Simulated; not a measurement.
What r²SCAN and PBE0 cost for AlSiNHF

AlSiNHF (SMILES [F][AlH][N]=[Si]) has 5 atoms, and is taken here as neutral and with spin multiplicity 3, which need not be its ground state. A run at the PBE0/def2-TZVPD level (172 basis functions) took 39 s, on 1 thread of an Intel Xeon Platinum 8175M (Skylake). Every run below took under a minute.

Neighbour distances: Al–F 1.66 Å, Si–N 1.58 Å, Al–N 1.78 Å, Al–H 1.57 Å. Single point, computed with an electronic-structure code. Settings: def2-TZVPD (172 functions); unrestricted. PBE0 took 39 s on 1 thread of an Intel Xeon Platinum 8175M (Skylake). Result: energy −686.75751 hartree.

Another geometry was used too. Neighbour distances: Al–F 1.66 Å, Si–N 1.61 Å, Al–N 1.76 Å, Al–H 1.52 Å. Single point, run with an electronic-structure code. Settings: def2-SVP (69 functions); unrestricted; no search from other starts. r²SCAN-D4 took 6.3 s on 1 thread of an Intel Xeon Platinum 8175M (Skylake). Result: energy −686.65066 hartree.

The PBE0/def2-TZVPD run was launched with:
    dft run input.yaml --threads 1 --pin off --max-ram 2610MiB --events-out events.jsonl --progress --plain --runs-dir runs

Times are wall-clock times, each measured once on a shared host, where other jobs can slow it. The program was a development build of December 2026, and later builds may differ in speed. Unless noted, its times include a search for a lower state from other starts. The results hold for the settings shown, and need not be converged.
